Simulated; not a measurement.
CF7Si: results and run times by method

CF7Si has 9 atoms, and is taken here as neutral and with spin multiplicity 2. A run at the CCSD(T)/def2-TZVPP level (290 basis functions) finished in 30 s, on one NVIDIA H100 GPU and 4 threads of an AMD EPYC 7R13 (Zen 3). Every run below took under five minutes.

Neighbour distances: Si–F 1.56 Å, C–F 1.31 Å. No bond of normal length joins SiF4 and CF3, which come within 3.31 Å. The geometry need not be a minimum. Single points, computed with an electronic-structure code. Settings: unrestricted.

Method     Basis                       Energy (hartree)  Correlation energy (hartree)  Wall time  Hardware                                            Notes
BLYP-D4    def2-TZVPP (290 functions)  −1027.01377       –                             4.2 s      4 threads, AMD EPYC 7R13 (Zen 3)
PBE-D4     def2-TZVPP (290 functions)  −1026.21222       –                             4.5 s      4 threads, AMD EPYC 7R13 (Zen 3)
B97M-V     def2-TZVPP (290 functions)  −1026.73185       –                             12 s       4 threads, AMD EPYC 7R13 (Zen 3)
r²SCAN-D4  def2-TZVPP (290 functions)  −1026.74189       –                             7.5 s      4 threads, AMD EPYC 7R13 (Zen 3)
HF         STO-3G (49 functions)       −1009.31864       –                             0.40 s     4 threads, AMD EPYC 7R13 (Zen 3)
B3LYP-D4   def2-TZVPP (290 functions)  −1027.08393       –                             8.0 s      4 threads, AMD EPYC 7R13 (Zen 3)
PBE0-D4    def2-TZVPP (290 functions)  −1026.23587       –                             7.5 s      4 threads, AMD EPYC 7R13 (Zen 3)
ωB97M-V    def2-TZVPP (290 functions)  −1026.87488       –                             19 s       4 threads, AMD EPYC 7R13 (Zen 3)
B2PLYP     def2-TZVPP (290 functions)  −1026.55358       –                             12 s       4 threads, AMD EPYC 7R13 (Zen 3)                    13 frozen orbitals
MP2        def2-QZVPP (526 functions)  −1025.67226       −2.16473                      6.0 s      1 × NVIDIA H100 + 4 threads, AMD EPYC 7R13 (Zen 3)  13 frozen orbitals
RPA@PBE    def2-TZVPP (290 functions)  −1026.28643       −2.94568                      12 s       4 threads, AMD EPYC 7R13 (Zen 3)                    13 frozen orbitals
CCSD(T)    def2-TZVPP (290 functions)  −1025.50219       −2.03908                      30 s       1 × NVIDIA H100 + 4 threads, AMD EPYC 7R13 (Zen 3)  13 frozen orbitals

No ratio to PBE-D4/def2-TZVPP is drawn for the higher levels, because of different hardware or settings or searches for a lower state.

Neighbour distances at the start: Si–F 1.56 to 1.61 Å, C–F 1.27 to 1.31 Å. No bond of normal length joins SiF4 and CF3, which come within 2.08 Å. Geometry optimisation, run with an electronic-structure code. Settings: def2-TZVP (285 functions); unrestricted. PBE0-D4 took 91 s on one NVIDIA H100 GPU and 4 threads of an AMD EPYC 7R13 (Zen 3). Result: energy −1026.23561 hartree, dipole 0.13 D.

The CCSD(T)/def2-TZVPP run was launched with:
    dft run in.yaml --threads 4 --pin off --events-out ev --progress --plain --max-ram 66560MiB --backend cuda --devices 0, --max-vram 37GiB

Times are wall-clock times, each measured once on a shared host, where other jobs can slow it. Other jobs may have used the GPU too. The times of the program are those of a development build of December 2026. Unless noted, its times include a search for a lower state from other starts. The results hold for the settings shown, and need not be converged.
